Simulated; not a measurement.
# The cost of calculations on Mg3Zn13O16

The system is a periodic cell of composition Mg3Zn13O16. A run at the HSE06 level (128 atoms, 1×1×1 k mesh) needed 62 s, on one NVIDIA GB300 GPU and 8 threads of an Arm Neoverse V2. Every run below took under five minutes.

Cell: 128 atoms, space group P1, edges of 12.038 Å, angles of 60°, 9.64 Å³ per atom. Single points with forces, populations and analysis of states, run with an electronic-structure code. Settings: a 1×1×1 k mesh; no spin polarisation. Hardware for each run: one NVIDIA GB300 GPU and 8 threads of an Arm Neoverse V2.

| Method | Basis | Gap (eV) | Largest force (eV/Å) | Wall time |
| --- | --- | --- | --- | --- |
| r²SCAN | PAW, 500 eV | 1.97 | 0.080 | 8.2 s |
| HSE06 | PAW, 420 eV | 3.16 | 0.093 | 62 s |

No cost ratio is given, since the runs differ in settings.

The HSE06 run was launched with `dft run in.yaml --threads 8 --pin off --max-ram 118750MiB --runs-dir r --events-out ev --progress --plain --backend cuda --devices 0,`.

Times are wall-clock times, each measured once on a host shared with other jobs, which makes it rough. Other jobs may have used the GPU too. The program was a development build of December 2026, and later builds may differ in speed. Gaps are read on the k mesh, which can miss the band edges. Results belong to these settings; their convergence is not shown here.
